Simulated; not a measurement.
# What PBE and CCSD(T) cost for C2H5FOSi

C2H5FOSi (SMILES FC1OC[SiH2]1) has 10 atoms, and is taken here as neutral and with spin multiplicity 1. A run at the CCSD(T)/def2-TZVPP level (236 basis functions) finished in 95 s, on 4 threads of an AMD EPYC 7R43 (Zen 3).

Neighbour distances include: Si–C 1.90 to 1.91 Å, C–F 1.39 Å, C–O 1.40 to 1.45 Å, Si–H 1.49 Å. Single points, computed with an electronic-structure code. Each run used 4 threads of an AMD EPYC 7R43 (Zen 3).

| Method | Basis | Energy (hartree) | Correlation energy (hartree) | HOMO–LUMO gap (eV) | Dipole (D) | Wall time | Notes |
| --- | --- | --- | --- | --- | --- | --- | --- |
| PBE-D4 | def2-TZVPP (236 functions) | −543.42694 | – | 5.42 | 2.14 | 1.8 s | also forces |
| r²SCAN-D4 | def2-TZVPP (236 functions) | −543.69545 | – | 6.04 | 2.27 | 3.2 s | also forces |
| PBE0-D4 | def2-TZVPP (236 functions) | −543.46034 | – | 7.68 | – | 2.0 s |  |
| ωB97M-V | def2-TZVPP (236 functions) | −543.74150 | – | 11.60 | 2.46 | 7.5 s | also forces |
| ωB97X-V | def2-TZVPP (236 functions) | −543.72204 | – | 12.05 | – | 4.7 s |  |
| B2PLYP | def2-TZVPP (236 functions) | −543.55034 | – | – | – | 3.9 s | 9 frozen orbitals |
| MP2 | def2-QZVPP (448 functions) | −542.97183 | −1.00873 | – | – | 27 s | 9 frozen orbitals |
| CCSD(T) | def2-TZVPP (236 functions) | −542.94831 | −1.00563 | – | – | 95 s | 9 frozen orbitals |

With matching settings and hardware, r²SCAN-D4/def2-TZVPP took about 1.8 times as long as PBE-D4/def2-TZVPP, and ωB97M-V/def2-TZVPP about 4.2 times. No ratio to PBE-D4/def2-TZVPP is drawn for the other higher levels, since the runs differ in settings.

The CCSD(T)/def2-TZVPP run was launched with `dft run in.yaml --threads 4 --pin off --events-out ev --progress --plain --max-ram 10444MiB`.

Each time is the wall time of a single run on a host shared with other jobs, which makes it rough. The times of the program are those of a development build of December 2026. Unless noted, its times include a search for a lower state from other starts. Results belong to these settings; their convergence is not shown here.
